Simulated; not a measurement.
# How long does CCSD(T) take for CH8OSiSn?

CH8OSiSn (SMILES C[SiH2][O][SnH3]) has 12 atoms, and is taken here as neutral and with spin multiplicity 1. A run at the CCSD(T)/def2-SVP level (112 basis functions) needed 7.2 s, on 2 threads of an Intel Xeon Gold 6455B (Sapphire Rapids).

Neighbour distances include: Sn–O 1.99 Å, Si–O 1.66 Å, Si–C 1.88 Å, Sn–H 1.71 to 1.72 Å. Single points, run with an electronic-structure code. Settings: core potential. Each run used 2 threads of an Intel Xeon Gold 6455B (Sapphire Rapids).

| Method | Basis | Energy (hartree) | Correlation energy (hartree) | HOMO–LUMO gap (eV) | Dipole (D) | Wall time | Notes |
| --- | --- | --- | --- | --- | --- | --- | --- |
| PBE0 | def2-TZVPD (248 functions) | −621.78144 | – | 7.23 | 1.95 | 6.0 s | also forces |
| MP2 | def2-TZVPP (266 functions) | −620.66305 | −0.87781 | – | – | 4.5 s | 11 frozen orbitals |
| CCSD(T) | def2-SVP (112 functions) | −620.14785 | −0.62279 | – | – | 7.2 s | 11 frozen orbitals |

No ratio to PBE0/def2-TZVPD is drawn for MP2/def2-TZVPP or CCSD(T)/def2-SVP, since the runs differ in settings.

Another geometry was used too. Neighbour distances include: Sn–O 1.93 Å, Si–O 1.62 Å, Si–C 1.89 Å, Sn–H 1.66 Å. Single point, computed with an electronic-structure code. Settings: def2-SVP (112 functions); no search from other starts; core potential. r²SCAN-D4 took 0.96 s on 2 threads of an Intel Xeon Gold 6455B (Sapphire Rapids). Result: energy −621.76091 hartree, HOMO–LUMO gap 6.14 eV.

The CCSD(T)/def2-SVP run was launched with `dft run input.yaml --threads 2 --pin off --max-ram 4350MiB --events-out events.jsonl --progress --plain --runs-dir runs`.

Times are wall-clock times, each measured once on a shared host, where other jobs can slow it. The times of the program are those of a development build of December 2026. Unless noted, its times include a search for a lower state from other starts. Results belong to these settings; their convergence is not shown here.
